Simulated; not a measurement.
The cost of calculations on BH5S

BH5S has 7 atoms, and is taken here with a charge of +1 and with spin multiplicity 2. A run at the CCSD(T)/def2-SVPD level (87 basis functions) finished in 41 s, on 1 thread of an Intel Xeon Platinum 8488C (Sapphire Rapids). Every run below took under five minutes.

Neighbour distances: B–S 1.98 Å, S–H 1.35 Å, B–H 1.20 to 1.21 Å. Single points, run with an electronic-structure code. Settings: unrestricted.

Method   Basis                     Energy (hartree)  Correlation energy (hartree)  Wall time  Hardware                                               Notes
PBE      def2-SVPD (87 functions)  −425.25974        –                             8.1 s      1 thread, Intel Xeon Platinum 8488C (Sapphire Rapids)
revPBE   def2-SVPD (87 functions)  −425.40903        –                             7.8 s      1 thread, Intel Xeon Platinum 8488C (Sapphire Rapids)
r²SCAN   def2-SVPD (87 functions)  −425.43455        –                             14 s       1 thread, Intel Xeon Platinum 8488C (Sapphire Rapids)
HF       def2-SVPD (87 functions)  −424.56551        –                             6.6 s      1 thread, Intel Xeon Platinum 8488C (Sapphire Rapids)
B3LYP    def2-SVPD (87 functions)  −425.50508        –                             17 s       1 thread, Intel Xeon Platinum 8488C (Sapphire Rapids)
PBE0     def2-SVPD (87 functions)  −425.29793        –                             13 s       1 thread, Intel Xeon Platinum 8488C (Sapphire Rapids)
ωB97M-V  def2-SVPD (87 functions)  −425.41066        –                             81 s       1 thread, Intel Xeon Platinum 8488C (Sapphire Rapids)
B2PLYP   def2-SVPD (87 functions)  −425.29391        –                             19 s       1 thread, Intel Xeon Platinum 8488C (Sapphire Rapids)  6 frozen orbitals
MP2      def2-SVPD (87 functions)  −424.81159        −0.24609                      9.6 s      1 thread, Intel Xeon Platinum 8488C (Sapphire Rapids)  6 frozen orbitals
RPA@PBE  def2-SVPD (87 functions)  −425.03242        −0.49970                      15 s       1 thread, Intel Xeon Platinum 8488C (Sapphire Rapids)  6 frozen orbitals
CCSD(T)  def2-SVPD (87 functions)  −424.86445        −0.29895                      41 s       1 thread, Intel Xeon Platinum 8488C (Sapphire Rapids)  6 frozen orbitals
full CI  STO-3G (19 functions)     −420.19283        –                             92 s       1 thread, Arm Neoverse V1                              6 frozen orbitals

No ratio to PBE/def2-SVPD is drawn for the higher levels, because of different hardware or settings or searches for a lower state. MP2/def2-SVPD gives 82 % of the correlation energy of CCSD(T)/def2-SVPD.

The CCSD(T)/def2-SVPD run was launched with:
    dft run input.yaml --threads 1 --pin off --max-ram 2610MiB --events-out events.jsonl --progress --plain --runs-dir runs

Times are wall-clock times, each measured once on a shared host, where other jobs can slow it. The times of the program are those of a development build of December 2026. Unless noted, its times include a search for a lower state from other starts. The results hold for the settings shown, and need not be converged.
